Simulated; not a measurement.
# How long does CCSDT(Q) take for NbS?

NbS has 2 atoms, and is taken here with a charge of +1 and with spin multiplicity 7, which need not be its ground state. A run at the CCSDT(Q)/def2-TZVPP level (98 basis functions) finished in 32 s, on one NVIDIA H100 GPU and 2 threads of an AMD EPYC 7R13 (Zen 3).

Neighbour distances: Nb–S 2.38 Å. Single points, computed with an electronic-structure code. Settings: def2-TZVPP (98 functions); unrestricted; core potential.

| Method | Energy (hartree) | Correlation energy (hartree) | Wall time | Hardware | Notes |
| --- | --- | --- | --- | --- | --- |
| PBE | −454.55326 | – | 8.0 s | 1 × NVIDIA H100 + 2 threads, AMD EPYC 7R13 (Zen 3) |  |
| revPBE | −454.68995 | – | 10 s | 1 × NVIDIA H100 + 2 threads, AMD EPYC 7R13 (Zen 3) |  |
| r²SCAN | −454.71771 | – | 22 s | 1 × NVIDIA H100 + 2 threads, AMD EPYC 7R13 (Zen 3) | also forces |
| HF | −453.61316 | – | 8.0 s | 1 thread, AMD EPYC 7R13 (Zen 3) |  |
| B3LYP | −454.74534 | – | 2.6 s | 1 × NVIDIA H100 + 2 threads, AMD EPYC 7R13 (Zen 3) |  |
| PBE0 | −454.57025 | – | 5.5 s | 1 × NVIDIA H100 + 2 threads, AMD EPYC 7R13 (Zen 3) | also forces |
| ωB97M-V | −454.60448 | – | 13 s | 1 × NVIDIA H100 + 2 threads, AMD EPYC 7R13 (Zen 3) | also forces |
| B2PLYP | −454.42017 | – | 5.5 s | 1 × NVIDIA H100 + 2 threads, AMD EPYC 7R13 (Zen 3) | 9 frozen orbitals |
| RPA@PBE | −453.95743 | −0.36822 | 8.5 s | 1 × NVIDIA H100 + 2 threads, AMD EPYC 7R13 (Zen 3) | 9 frozen orbitals |
| CCSD(T) | −453.81607 | −0.20291 | 30 s | 1 × NVIDIA H100 + 2 threads, AMD EPYC 7R13 (Zen 3) | 9 frozen orbitals; also forces |
| CCSDT(Q) | −453.81771 | −0.20455 | 32 s | 1 × NVIDIA H100 + 2 threads, AMD EPYC 7R13 (Zen 3) | 9 frozen orbitals |

No ratio to PBE is drawn for the higher levels, because of different settings or searches for a lower state. CCSDT(Q) lies 1.64 millihartree below CCSD(T).

The CCSDT(Q) run was launched with `dft run in.yaml --threads 2 --pin off --events-out ev --progress --plain --max-ram 15360MiB --backend cuda --devices 0, --max-vram 18GiB`.

Each time is the wall time of a single run on a host shared with other jobs, which makes it rough. Other jobs may have used the GPU too. The times of the program are those of a development build of December 2026. Unless noted, its times include a search for a lower state from other starts. Results belong to these settings; their convergence is not shown here.
